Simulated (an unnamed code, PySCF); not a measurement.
# C6H7FOS: results and run times by method

C6H7FOS (SMILES C=CC1=CS(=O)C(F)C1) has 16 atoms, and is taken here as neutral and with spin multiplicity 1. An NMR calculation at the PBE0/pcSseg-1 level (195 basis functions) needed 49 s in PySCF, on 1 thread of an Arm Neoverse N1.

Neighbour distances include: S–O 1.46 Å, C–S 1.81 to 1.89 Å, C–F 1.37 Å, C–C 1.33 to 1.52 Å. NMR calculations, computed with PySCF 2.14.0 (with in-house routines). Settings: density fitting. Hardware for each run: 1 thread of an Arm Neoverse N1.

| Method | Basis | Mean C shielding (ppm) | Mean H shielding (ppm) | HOMO–LUMO gap (eV) | Wall time | Notes |
| --- | --- | --- | --- | --- | --- | --- |
| HCTH407 | pcSseg-0 (99 functions) | 65.9 | 27.65 | 2.76 | 16 s | continuum solvent, chloroform |
| PBE0 | pcSseg-1 (195 functions) | 64.6 | 26.26 | 5.04 | 49 s | also field gradients |

No cost ratio is given, since the runs differ in settings.

Neighbour distances include: S–O 1.46 Å, C–S 1.81 to 1.89 Å, C–F 1.37 Å, C–C 1.33 to 1.52 Å. Single point, run with the unnamed code. Settings: def2-SVP (165 functions); no search from other starts; r²SCAN-D4 on 4 threads of an Arm Neoverse V2. Result: energy −805.33377 hartree.

The r²SCAN-D4/def2-SVP run was launched with `dft run input.yaml --threads 4 --pin off --max-ram 7830MiB --events-out events.jsonl --progress --plain --runs-dir runs`.

Each time is the wall time of a single run on a shared host, where other jobs can slow it. The unnamed code was a development build of December 2026. The results hold for the settings shown, and need not be converged.
